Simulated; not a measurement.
# The cost of calculations on C3H2ClFO

C3H2ClFO (SMILES O=C(Cl)C=CF) has 8 atoms, and is taken here as neutral and with spin multiplicity 1. A run at the MP2/def2-TZVPP level (225 basis functions) needed 7.2 s, on 2 threads of an Intel Xeon at 2.7 GHz. Every run below took under a minute.

Neighbour distances include: C–Cl 1.82 Å, C–F 1.33 Å, C–O 1.20 Å, C–C 1.35 to 1.47 Å. Single points, computed with an electronic-structure code. Hardware for each run: 2 threads of an Intel Xeon at 2.7 GHz.

| Method | Basis | Energy (hartree) | Correlation energy (hartree) | HOMO–LUMO gap (eV) | Dipole (D) | Wall time | Notes |
| --- | --- | --- | --- | --- | --- | --- | --- |
| PBE0 | def2-TZVPD (255 functions) | −750.43730 | – | 6.23 | 2.21 | 11 s | also forces |
| MP2 | def2-TZVPP (225 functions) | −749.80296 | −1.13287 | – | – | 7.2 s | 10 frozen orbitals |
| CCSD(T) | def2-SVP (98 functions) | −749.11098 | −0.94725 | – | – | 11 s | 10 frozen orbitals |

No ratio to PBE0/def2-TZVPD is drawn for MP2/def2-TZVPP or CCSD(T)/def2-SVP, since the runs differ in settings.

Another geometry was used too. Neighbour distances include: C–Cl 1.76 Å, C–F 1.32 Å, C–O 1.19 Å, C–C 1.33 to 1.46 Å. Single point, run with an electronic-structure code. Settings: def2-SVP (98 functions); no search from other starts. r²SCAN-D4 took 1.3 s on 2 threads of an Intel Xeon at 2.7 GHz. Result: energy −750.22875 hartree.

The MP2/def2-TZVPP run was launched with `dft run input.yaml --threads 2 --pin off --max-ram 4350MiB --events-out events.jsonl --progress --plain --runs-dir runs`.

Each time is the wall time of a single run on a shared host, where other jobs can slow it. The program was a development build of December 2026, and later builds may differ in speed. Unless noted, its times include a search for a lower state from other starts. The results hold for the settings shown, and need not be converged.
